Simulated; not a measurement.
# GdNiSn: results and run times by method

The system is a crystal of composition GdNiSn. A run at the r²SCAN level (12 atoms, 4×4×4 k mesh) needed 77 s, on 8 threads of an Arm Neoverse V2. Every run below took under five minutes.

Starting cell: 12 atoms, space group Pnma, edges of 7.087, 4.483 and 7.728 Å, angles of 90°, 20.46 Å³ per atom. Relaxation of cell and atoms, computed with an electronic-structure code. Further output: populations and fields on a grid. Settings: plane waves to 420 eV with PAW; a 6×8×4 k mesh; spin-polarised. PBE took 4.7 min on 8 threads of an AMD EPYC 7R43 (Zen 3). Result: relaxed volume 20.99 Å³/atom, no gap, net moment 28.36 μB.

Another cell: 12 atoms, space group Pnma, edges of 7.736, 4.667 and 7.096 Å, angles of 90°, 21.35 Å³ per atom. Single point with forces, stress and populations, run with an electronic-structure code. Settings: plane waves to 500 eV with PAW; a 4×4×4 k mesh; spin-polarised. r²SCAN took 77 s on 8 threads of an Arm Neoverse V2. Result: no gap, pressure −3.2 GPa, largest force 0.251 eV/Å, net moment 28.74 μB.

The r²SCAN run was launched with `dft run input.yaml --threads 8 --pin off --max-ram 14336MiB --backend cpu --events-out ev --progress --plain --runs-dir out`.

Times are wall-clock times, each measured once on a host shared with other jobs, which makes it rough. The program was a development build of December 2026, and later builds may differ in speed. Some runs may not have reached the lowest state. Results belong to these settings; their convergence is not shown here.
